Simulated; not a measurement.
# How long does CCSD(T) take for C4H8Br2?

C4H8Br2 (SMILES BrCCCCBr) has 14 atoms, and is taken here as neutral and with spin multiplicity 1. A run at the CCSD(T)/def2-TZVPP level (332 basis functions) needed 13 s, on one NVIDIA H100 GPU and 2 threads of an AMD EPYC 7R13 (Zen 3). Every run below took under a minute.

Neighbour distances: C–Br 1.95 Å, C–C 1.51 to 1.52 Å, C–H 1.09 to 1.10 Å. Single points, run with an electronic-structure code. Each run used one NVIDIA H100 GPU and 2 threads of an AMD EPYC 7R13 (Zen 3).

| Method | Basis | Energy (hartree) | Correlation energy (hartree) | HOMO–LUMO gap (eV) | Wall time | Notes |
| --- | --- | --- | --- | --- | --- | --- |
| BLYP-D4 | def2-TZVPP (332 functions) | −5305.60314 | – | 5.54 | 2.6 s |  |
| revPBE-D4 | def2-TZVPP (332 functions) | −5305.16759 | – | 5.64 | 2.8 s |  |
| B97M-V | def2-TZVPP (332 functions) | −5304.70380 | – | 6.33 | 3.4 s |  |
| r²SCAN-D4 | def2-TZVPP (332 functions) | −5305.49763 | – | 6.17 | 2.5 s | also forces |
| HSE06-D4 | def2-TZVPP (332 functions) | −5304.84394 | – | 7.15 | 1.9 s |  |
| LC-ωPBE | def2-TZVPP (332 functions) | −5304.81688 | – | 13.06 | 3.6 s |  |
| PBE0-D4 | def2-TZVPP (332 functions) | −5304.84565 | – | 7.93 | 3.0 s |  |
| B2PLYP | def2-TZVPP (332 functions) | −5304.70477 | – | – | 4.3 s | 22 frozen orbitals |
| MP2 | def2-QZVPP (646 functions) | −5303.06483 | −1.92969 | – | 6.5 s | 22 frozen orbitals |
| RPA@PBE | def2-TZVPP (332 functions) | −5302.94028 | −1.97949 | – | 3.6 s | 22 frozen orbitals |
| CCSD(T) | def2-TZVPP (332 functions) | −5302.37738 | −1.34802 | – | 13 s | 22 frozen orbitals |

No ratio to BLYP-D4/def2-TZVPP is drawn for the higher levels, because of different settings or a GPU on a shared host.

The CCSD(T)/def2-TZVPP run was launched with `dft run in.yaml --threads 2 --pin off --events-out ev --progress --plain --max-ram 31744MiB --backend cuda --devices 0, --max-vram 18GiB`.

Times are wall-clock times, each measured once on a shared host, where other jobs can slow it. Other jobs may have used the GPU too. The times of the program are those of a development build of December 2026. Unless noted, its times include a search for a lower state from other starts. Results belong to these settings; their convergence is not shown here.
